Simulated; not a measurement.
# The cost of calculations on C3H7BO

C3H7BO (SMILES BC1(C)CO1) has 12 atoms, and is taken here as neutral and with spin multiplicity 1. A run at the CCSD(T)/def2-TZVPP level (253 basis functions) took 2.0 min, on 4 threads of an Arm Neoverse V2. Every run below took under five minutes.

Neighbour distances include: C–O 1.39 to 1.44 Å, C–C 1.50 Å, B–C 1.53 Å, C–H 1.09 Å. Single points, run with an electronic-structure code. Each one ran with 4 threads of an Arm Neoverse V2.

| Method | Basis | Energy (hartree) | Correlation energy (hartree) | HOMO–LUMO gap (eV) | Dipole (D) | Wall time | Notes |
| --- | --- | --- | --- | --- | --- | --- | --- |
| LDA | def2-TZVPP (253 functions) | −216.67818 | – | 3.59 | – | 1.0 s |  |
| BLYP-D4 | def2-TZVPP (253 functions) | −218.54620 | – | 3.78 | – | 1.6 s |  |
| B97M-V | def2-TZVPP (253 functions) | −218.61369 | – | 4.50 | – | 7.5 s |  |
| r²SCAN-D4 | def2-TZVPP (253 functions) | −218.49318 | – | 4.42 | 1.72 | 3.9 s | also forces |
| HSE06-D4 | def2-TZVPP (253 functions) | −218.35108 | – | 5.55 | – | 2.4 s |  |
| PBE0-D4 | def2-TZVPP (253 functions) | −218.36421 | – | 6.34 | – | 2.2 s |  |
| r²SCAN0-D4 | def2-TZVPP (253 functions) | −218.47023 | – | 6.78 | – | 3.6 s |  |
| B2PLYP | def2-TZVPP (253 functions) | −218.43156 | – | – | – | 4.4 s | 5 frozen orbitals |
| MP2 | def2-QZVPP (495 functions) | −218.15098 | −0.89976 | – | – | 19 s | 5 frozen orbitals |
| RPA@PBE | def2-TZVPP (253 functions) | −218.58004 | −1.39009 | – | – | 4.4 s | 5 frozen orbitals |
| CCSD(T) | def2-TZVPP (253 functions) | −218.15889 | −0.91785 | – | – | 2.0 min | 5 frozen orbitals |

On like hardware and at like settings, B2PLYP/def2-TZVPP took about 4.4 times as long as LDA/def2-TZVPP, RPA@PBE/def2-TZVPP about 4.4 times and CCSD(T)/def2-TZVPP about 120 times. No ratio to LDA/def2-TZVPP is drawn for r²SCAN-D4/def2-TZVPP or MP2/def2-QZVPP, since the runs differ in settings.

The CCSD(T)/def2-TZVPP run was launched with `dft run in.yaml --threads 4 --pin off --events-out ev --progress --plain --max-ram 10444MiB`.

Each time is the wall time of a single run on a shared host, where other jobs can slow it. The program was a development build of December 2026, and later builds may differ in speed. Unless noted, its times include a search for a lower state from other starts. The results hold for the settings shown, and need not be converged.
